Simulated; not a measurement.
# The cost of calculations on Si48C46N

The system is a supercell of composition Si48C46N. A run at the HSE06 level (95 atoms, 1×1×1 shifted k mesh) took 45 s, on one NVIDIA GB300 GPU and 8 threads of an Arm Neoverse V2. Every run below took under a minute.

Cell: 95 atoms, edges of 9.234, 10.663 and 10.076 Å, angles of 90°, 10.44 Å³ per atom. Single point with forces, populations and analysis of states, computed with an electronic-structure code. Settings: plane waves to 420 eV with PAW; a 1×1×1 shifted k mesh; spin-polarised; symmetry off. HSE06 took 45 s on one NVIDIA GB300 GPU and 8 threads of an Arm Neoverse V2. Result: gap 1.21 eV, largest force 0.149 eV/Å, net moment 3.00 μB.

Starting cell: 95 atoms, edges of 9.234, 10.663 and 10.076 Å, angles of 90°, 10.44 Å³ per atom. Its atoms' positions may differ from those above. Relaxation of the atoms, computed with an electronic-structure code. Further output: populations. Settings: plane waves to 420 eV with PAW; a 1×1×1 shifted k mesh; spin-polarised; symmetry off. PBEsol took 9.1 s on one NVIDIA GB200 GPU and 8 threads of an Arm Neoverse V2. Result: gap 0.45 eV, net moment 1.00 μB.

The HSE06 run was launched with `dft run in.yaml --threads 8 --pin off --max-ram 118750MiB --runs-dir r --events-out ev --progress --plain --backend cuda --devices 0,`.

Times are wall-clock times, each measured once on a host shared with other jobs, which makes it rough. Other jobs may have used the GPU too. The times of the program are those of a development build of December 2026. With spin, its times can include a search for a lower state. Gaps lie between the cell's highest filled and lowest empty level on the k mesh. The results hold for the settings shown, and need not be converged.
